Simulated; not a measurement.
# CBGe at 10 levels of theory: results, times and hardware

CBGe has 3 atoms, and is taken here with a charge of +1 and with spin multiplicity 3, which need not be its ground state. A run at the SC-NEVPT2(10,10)/cc-pVDZ level (55 basis functions) needed 38 s, on 1 thread of an Arm Neoverse V1.

Neighbour distances: Ge–C 1.91 Å, B–Ge 1.96 Å. Single points, run with an electronic-structure code.

| Method | Basis | Energy (hartree) | Correlation energy (hartree) | Wall time | Hardware | Notes |
| --- | --- | --- | --- | --- | --- | --- |
| PBE | cc-pVDZ (55 functions) | −2138.87820 | – | 18 s | 1 thread, Arm Neoverse V1 | unrestricted |
| revPBE | cc-pVDZ (55 functions) | −2139.11710 | – | 18 s | 1 thread, Arm Neoverse V1 | unrestricted |
| r²SCAN | cc-pVDZ (55 functions) | −2139.22765 | – | 80 s | 1 thread, Arm Neoverse V1 | unrestricted |
| HF | cc-pVDZ (55 functions) | −2137.32729 | – | 12 s | 1 thread, Arm Neoverse V1 | unrestricted |
| B3LYP | cc-pVDZ (55 functions) | −2139.31639 | – | 10 s | 1 thread, Arm Neoverse V1 | unrestricted |
| PBE0 | cc-pVDZ (55 functions) | −2138.91722 | – | 21 s | 1 thread, Arm Neoverse V1 | unrestricted |
| ωB97M-V | cc-pVDZ (55 functions) | −2139.12421 | – | 84 s | 1 thread, Arm Neoverse V1 | unrestricted |
| B2PLYP | cc-pVDZ (55 functions) | −2138.77552 | – | 41 s | 1 thread, Arm Neoverse V1 | 16 frozen orbitals; unrestricted |
| RPA@PBE | cc-pVDZ (55 functions) | −2137.66664 | −0.44716 | 19 s | 1 thread, Arm Neoverse V1 | 16 frozen orbitals; unrestricted |
| RPA@PBE | cc-pVTZ (103 functions) | −2137.81895 | −0.52386 | 11 s | 1 × NVIDIA H100 + 2 threads, AMD EPYC 7R13 (Zen 3) | 16 frozen orbitals; unrestricted |
| SC-NEVPT2(10,10) | cc-pVDZ (55 functions) | −2137.52059 | – | 38 s | 1 thread, Arm Neoverse V1 | frozen core; restricted open-shell |

No ratio to PBE/cc-pVDZ is drawn for the higher levels, because of different hardware or settings or searches for a lower state. ⟨S²⟩ of the unrestricted determinant reaches 3.53, against 2.00 for a pure spin state.

The SC-NEVPT2(10,10)/cc-pVDZ run was launched with `dft run in.yaml --threads 1 --pin off --events-out ev --progress --plain --max-ram 2393MiB`.

Times are wall-clock times, each measured once on a host shared with other jobs, which makes it rough. Other jobs may have used the GPU too. The times of the program are those of a development build of December 2026. Unless noted, its times include a search for a lower state from other starts. The results hold for the settings shown, and need not be converged.
